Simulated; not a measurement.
# The cost of calculations on ZrCu2In

The system is a crystal of composition ZrCu2In. A relaxation of cell and atoms at the r²SCAN level (4 atoms, 12×12×12 k mesh) needed 2.0 min, on 1 thread of an Arm Neoverse V2. Every run below took under five minutes.

Starting cell: 4 atoms, space group Fm-3m, edges of 4.556 Å, angles of 60°, 16.72 Å³ per atom. Relaxations of cell and atoms, computed with an electronic-structure code. Settings: a 12×12×12 k mesh; no spin polarisation.
- PBE (plane waves to 420 eV with PAW): 42 s on 1 thread of an Arm Neoverse V1; relaxed volume 16.71 Å³/atom, no gap
- r²SCAN (plane waves to 500 eV with PAW): 2.0 min on 1 thread of an Arm Neoverse V2; relaxed volume 16.28 Å³/atom, no gap

No cost ratio is given, since the runs differ in hardware and settings.

The r²SCAN run was launched with `dft run input.yaml --threads 1 --pin off --max-ram 2560MiB --backend cpu --events-out ev --progress --plain --runs-dir out`.

Times are wall-clock times, each measured once on a host shared with other jobs, which makes it rough. The times of the program are those of a development build of December 2026. Results belong to these settings; their convergence is not shown here.
